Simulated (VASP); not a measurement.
# Sr3Ca: results and run times by method

The system is a crystal of composition Sr3Ca. A relaxation of cell and atoms at the r²SCAN level (4 atoms, 4×4×4 k mesh) needed 11 min in VASP, with 1 MPI rank on an Intel Xeon Platinum 8488C (Sapphire Rapids).

Starting cell: 4 atoms, space group Fm-3m, edges of 6.690 Å, angles of 60°, 52.93 Å³ per atom. Relaxations of cell and atoms, run with VASP 6.6.1. Settings: no spin polarisation. Each one ran with 1 MPI rank on an Intel Xeon Platinum 8488C (Sapphire Rapids).
- LDA (plane waves to 600 eV with PAW (Ca_sv, Sr_sv); 3×3×3 mesh): 70 s; relaxed volume 43.43 Å³/atom, no gap
- r²SCAN (plane waves to 550 eV with PAW (Ca_sv, Sr_sv); 4×4×4 mesh): 11 min; relaxed volume 51.00 Å³/atom, no gap

No cost ratio is given, since the runs differ in settings. The time of r²SCAN includes a first relaxation with PBE, which took 1.9 min.

Each step of the r²SCAN run was launched with `mpirun -np 1 vasp_std > vasp.out`.

Times are wall-clock times, each measured once on a host shared with other jobs, which makes it rough. The results hold for the settings shown, and need not be converged.
